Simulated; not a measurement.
How long does CCSD(T) take for In5?

In5 has 5 atoms, and is taken here with a charge of +1 and with spin multiplicity 1. A run at the CCSD(T)/def2-SVP level (130 basis functions) took 41 s, on 4 threads of an Arm Neoverse V2, building on an earlier run. Every run below took under a minute.

Neighbour distances: In–In 3.08 to 3.17 Å. Single points, run with an electronic-structure code. Settings: no search from other starts. Each one ran with 4 threads of an Arm Neoverse V2.

Method     Basis                      Energy (hartree)  Correlation energy (hartree)  HOMO–LUMO gap (eV)  Wall time  Notes
PBE-D4     def2-TZVP (250 functions)  −950.62844        –                             0.17                4.0 s      core potential; started from an earlier run
r²SCAN-D4  def2-TZVP (250 functions)  −950.93109        –                             0.40                9.5 s      core potential; started from an earlier run; also forces
HF         STO-3G (135 functions)     −28414.21082      –                             5.06                5.5 s
BHLYP-D4   def2-TZVP (250 functions)  −950.20571        –                             2.42                13 s       core potential; started from an earlier run
PBE0-D4    def2-TZVP (250 functions)  −950.59356        –                             1.36                10 s       core potential; started from an earlier run
ωB97X-V    def2-TZVP (250 functions)  −950.42392        –                             4.51                28 s       core potential; started from an earlier run
MP2        def2-TZVP (250 functions)  −947.32634        −1.37119                      –                   12 s       20 frozen orbitals; core potential; started from an earlier run
RPA@PBE    def2-TZVP (250 functions)  −947.72409        −1.84900                      –                   40 s       20 frozen orbitals; core potential; started from an earlier run
CCSD(T)    def2-SVP (130 functions)   −946.36587        −0.43001                      –                   41 s       20 frozen orbitals; core potential; started from an earlier run

No ratio to PBE-D4/def2-TZVP is drawn for the higher levels, because of different settings or a start from an earlier run.

The CCSD(T)/def2-SVP run was launched with:
    dft run in.yaml --threads 4 --pin off --events-out ev --progress --plain --max-ram 4787MiB

Each time is the wall time of a single run on a host shared with other jobs, which makes it rough. The program was a development build of December 2026, and later builds may differ in speed. The results hold for the settings shown, and need not be converged.
